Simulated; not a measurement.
LiO8: results and run times by method

The system is a crystal of composition LiO8. A relaxation of cell and atoms at the r²SCAN level (9 atoms, 4×4×4 k mesh) finished in 2.1 min, on 1 thread of an Arm Neoverse V2.

Starting cell: 9 atoms, space group C2, edges of 5.087, 5.087 and 5.022 Å, angles of 118.3°, 118.3° and 73.6°, 11.16 Å³ per atom. Relaxations of cell and atoms, computed with an electronic-structure code. Settings: a 4×4×4 k mesh; no spin polarisation.

Method  Basis        Relaxed volume (Å³/atom)  Gap (eV)  Wall time  Hardware
PBE     PAW, 420 eV  11.13                     none      1.7 min    1 thread, Arm Neoverse V1
r²SCAN  PAW, 500 eV  10.14                     none      2.1 min    1 thread, Arm Neoverse V2

No cost ratio is given, since the runs differ in hardware and settings.

The r²SCAN run was launched with:
    dft run input.yaml --threads 1 --pin off --max-ram 3072MiB --backend cpu --events-out ev --progress --plain --runs-dir out

Each time is the wall time of a single run on a shared host, where other jobs can slow it. The program was a development build of December 2026, and later builds may differ in speed. The results hold for the settings shown, and need not be converged.
